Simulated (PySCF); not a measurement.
# The cost of calculations on C3H11ClGeOS4Si3

C3H11ClGeOS4Si3 (SMILES C=C[SiH]1[S][GeH2][S][SiH](Cl)S[SiH](OC)S1) has 24 atoms, and is taken here as neutral and with spin multiplicity 1. An NMR calculation at the PBE0/6-31G* level (254 basis functions) finished in 1.8 min in PySCF, on 1 thread of an Intel Xeon Platinum 8488C (Sapphire Rapids). Every run below took under five minutes.

Neighbour distances include: Ge–S 2.22 to 2.23 Å, Si–Cl 1.99 Å, Si–S 2.14 to 2.17 Å, Si–O 1.61 Å. NMR calculations, run with PySCF 2.14.0 (with in-house routines). Settings: 6-31G* (254 functions); density fitting. Each one ran with 1 thread of an Intel Xeon Platinum 8488C (Sapphire Rapids).

| Method | Mean C shielding (ppm) | Mean H shielding (ppm) | HOMO–LUMO gap (eV) | Wall time |
| --- | --- | --- | --- | --- |
| LC-ωPBE | 95.7 | 27.08 | 11.29 | 3.3 min |
| PBE0 | 93.4 | 26.90 | 6.43 | 1.8 min |

Each time is the wall time of a single run on a host shared with other jobs, which makes it rough. The results hold for the settings shown, and need not be converged.
